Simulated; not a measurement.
# What HF and B3LYP5 cost for CH4Ga2

CH4Ga2 (SMILES [CH2]1[GaH][GaH]1) has 7 atoms, and is taken here as neutral and with spin multiplicity 3, which need not be its ground state. A run at the B3LYP5/cc-pVTZ-DK level (172 basis functions) finished in 33 s, on 2 threads of an Arm Neoverse V2.

Neighbour distances: Ga–Ga 2.38 Å, Ga–C 1.94 to 2.08 Å, Ga–H 1.56 to 1.57 Å, C–H 1.09 to 1.11 Å. Single points, run with an electronic-structure code. Each run used 2 threads of an Arm Neoverse V2.
- HF (def2-TZVP, 151 functions; unrestricted): 15 s; energy −3886.57066 hartree
- B3LYP5 (cc-pVTZ-DK, 172 functions; restricted open-shell): 33 s; energy −3927.98496 hartree

No ratio is drawn from the two times, since the runs differ in settings.

The B3LYP5/cc-pVTZ-DK run was launched with `dft run in.yaml --threads 2 --pin off --events-out ev --progress --plain --max-ram 4352MiB`.

Each time is the wall time of a single run on a shared host, where other jobs can slow it. The program was a development build of December 2026, and later builds may differ in speed. Unless noted, its times include a search for a lower state from other starts. Results belong to these settings; their convergence is not shown here.
